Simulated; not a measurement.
# C2H6F2GaN: results and run times by method

C2H6F2GaN (SMILES C[N](C)[Ga]([F])[F]) has 12 atoms, and is taken here as neutral and with spin multiplicity 3, which need not be its ground state. A run at the CCSD/def2-mTZVPP level (176 basis functions) finished in 2.8 min, on 4 threads of an AMD EPYC 9R45 (Zen 5).

Neighbour distances: Ga–F 1.74 Å, Ga–N 1.79 Å, C–N 1.44 Å, C–H 1.09 to 1.10 Å. Single point, computed with an electronic-structure code. Settings: def2-TZVP (239 functions); unrestricted. B97M-V took 25 s on 4 threads of an Arm Neoverse V1. Result: energy −2258.74430 hartree.

Another geometry was used too. Neighbour distances: Ga–F 1.75 to 1.82 Å, Ga–N 1.79 Å, C–N 1.40 to 1.48 Å, C–H 1.00 to 1.20 Å. The geometry need not be a minimum. Single point, run with an electronic-structure code. Settings: def2-mTZVPP (176 functions); unrestricted; scalar-relativistic. CCSD (14 frozen orbitals) took 2.8 min on 4 threads of an AMD EPYC 9R45 (Zen 5). Result: energy −2272.27400 hartree, correlation energy −1.12489 hartree.

The CCSD/def2-mTZVPP run was launched with `dft run in.yaml --threads 4 --pin off --events-out ev --progress --plain --max-ram 10444MiB`.

Times are wall-clock times, each measured once on a shared host, where other jobs can slow it. The times of the program are those of a development build of December 2026. Unless noted, its times include a search for a lower state from other starts. The results hold for the settings shown, and need not be converged.
